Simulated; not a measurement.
# Timings for Li12F12: PBE and PBE0

Li12F12 has 24 atoms, and is taken here as neutral and with spin multiplicity 3, which need not be its ground state. A run at the PBE0-D4/def2-SVP level (276 basis functions) needed 6.4 min, on 4 threads of an Arm Neoverse V2. Every run below took under ten minutes.

Neighbour distances: Li–F 1.75 to 1.80 Å, Li–Li 2.45 to 3.05 Å. Single points, run with an electronic-structure code. Settings: def2-SVP (276 functions); unrestricted; no search from other starts. Each one ran with 4 threads of an Arm Neoverse V2.
- PBE-D4 (started from an earlier run): 90 s; energy −1287.48632 hartree
- PBE0-D4: 6.4 min; energy −1287.47793 hartree

No cost ratio is given, since the runs differ in settings.

The PBE0-D4 run was launched with `dft run in.yaml --threads 4 --pin off --events-out ev --progress --plain --max-ram 6963MiB`.

Each time is the wall time of a single run on a host shared with other jobs, which makes it rough. The program was a development build of December 2026, and later builds may differ in speed. The results hold for the settings shown, and need not be converged.
